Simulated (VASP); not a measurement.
# How long does r²SCAN take for LiAl31HO48?

The system is a supercell of composition LiAl31HO48. A run at the r²SCAN level (81 atoms, 1×1×1 k mesh) finished in 33 min in VASP, on one NVIDIA H100 GPU and 4 MPI ranks on an AMD EPYC 7R13 (Zen 3).

Cell: 81 atoms, edges of 10.361 Å, angles of 55.3°, 8.65 Å³ per atom. Single points with forces, stress and populations, computed with VASP 6.6.1. Settings: a 1×1×1 k mesh; spin-polarised; total moment held.
- PBE (plane waves to 650 eV with PAW (Al, H, Li_sv, O)): 4.9 min on one NVIDIA H100 GPU and 1 MPI rank on an AMD EPYC 7R13 (Zen 3); pressure 0.7 GPa, largest force 0.064 eV/Å, net moment 1.00 μB
- r²SCAN (plane waves to 720 eV with PAW (Al, H, Li_sv, O); also fields on a grid): 33 min on one NVIDIA H100 GPU and 4 MPI ranks on an AMD EPYC 7R13 (Zen 3); pressure −6.7 GPa, largest force 0.243 eV/Å, net moment 1.00 μB

No cost ratio is given, since the runs differ in hardware and settings. The time of r²SCAN includes a first step with PBE, which took 14 min. A busy host probably lengthened the run of r²SCAN.

Each step of the r²SCAN run was launched with `mpirun -np 4 vasp_gam > vasp.out`.

Times are wall-clock times, each measured once on a shared host, where other jobs can slow it. Other jobs may have used the GPU too. The 1×1×1 mesh is coarse, and a denser one would cost more. Results belong to these settings; their convergence is not shown here.
